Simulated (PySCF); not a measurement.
# What ωB97X-D and PBE0 cost for C5H12GeN2S

C5H12GeN2S (SMILES C[S][GeH]1[NH]C2CC[N]1C2) has 21 atoms, and is taken here as neutral and with spin multiplicity 1. A run at the PBE0/def2-SVP level (208 basis functions) finished in 21 s in PySCF, on 1 thread of an Intel Xeon Platinum 8581C (Emerald Rapids). Every run below took under five minutes.

Neighbour distances include: Ge–S 2.23 Å, Ge–N 1.85 to 1.91 Å, C–S 1.82 Å, C–N 1.46 Å. NMR calculation with field gradients, run with PySCF 2.14.0 (with in-house routines). Settings: pcSseg-1 (244 functions); density fitting; continuum solvent, tetrahydrofuran. ωB97X-D took 78 s on 1 thread of an Intel Xeon Platinum 8581C (Emerald Rapids). Result: mean C shielding 142.7 ppm, mean H shielding 29.20 ppm, HOMO–LUMO gap 10.06 eV.

The geometry is the same as above. Single point, computed with PySCF 2.14.0 (with in-house routines). Settings: def2-SVP (208 functions); density fitting; continuum solvent, tetrahydrofuran. PBE0 took 21 s on 1 thread of an Intel Xeon Platinum 8581C (Emerald Rapids). Result: energy −2781.10851 hartree, HOMO–LUMO gap 6.59 eV, dipole 0.53 D.

Times are wall-clock times, each measured once on a shared host, where other jobs can slow it. The results hold for the settings shown, and need not be converged.
